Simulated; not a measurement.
The cost of calculations on C6H4BrF

C6H4BrF (SMILES FC1=CC=CC1=CBr) has 12 atoms, and is taken here as neutral and with spin multiplicity 1. A run at the CCSD(T)/def2-SVP level (150 basis functions) took 55 s, on 4 threads of an Arm Neoverse V1. Every run below took under a minute.

Neighbour distances: C–Br 1.88 Å, C–F 1.33 Å, C–C 1.35 to 1.48 Å, C–H 1.09 Å. Single points, computed with an electronic-structure code. Hardware for each run: 4 threads of an Arm Neoverse V1.

Method   Basis                       Energy (hartree)  Correlation energy (hartree)  Wall time  Notes
MP2      def2-TZVPP (321 functions)  −2902.90578       −1.45694                      12 s       16 frozen orbitals
CCSD(T)  def2-SVP (150 functions)    −2902.02395       −1.26888                      55 s       16 frozen orbitals

No cost ratio is given, since the runs differ in settings.

Another geometry was used too. Neighbour distances: C–Br 1.87 Å, C–F 1.34 Å, C–C 1.34 to 1.47 Å, C–H 1.07 to 1.08 Å. Single point, run with an electronic-structure code. Settings: def2-SVP (150 functions); no search from other starts. r²SCAN-D4 took 2.5 s on 4 threads of an Arm Neoverse V1. Result: energy −2904.24052 hartree.

The CCSD(T)/def2-SVP run was launched with:
    dft run input.yaml --threads 4 --pin off --max-ram 7830MiB --events-out events.jsonl --progress --plain --runs-dir runs

Each time is the wall time of a single run on a shared host, where other jobs can slow it. The program was a development build of December 2026, and later builds may differ in speed. Unless noted, its times include a search for a lower state from other starts. The results hold for the settings shown, and need not be converged.
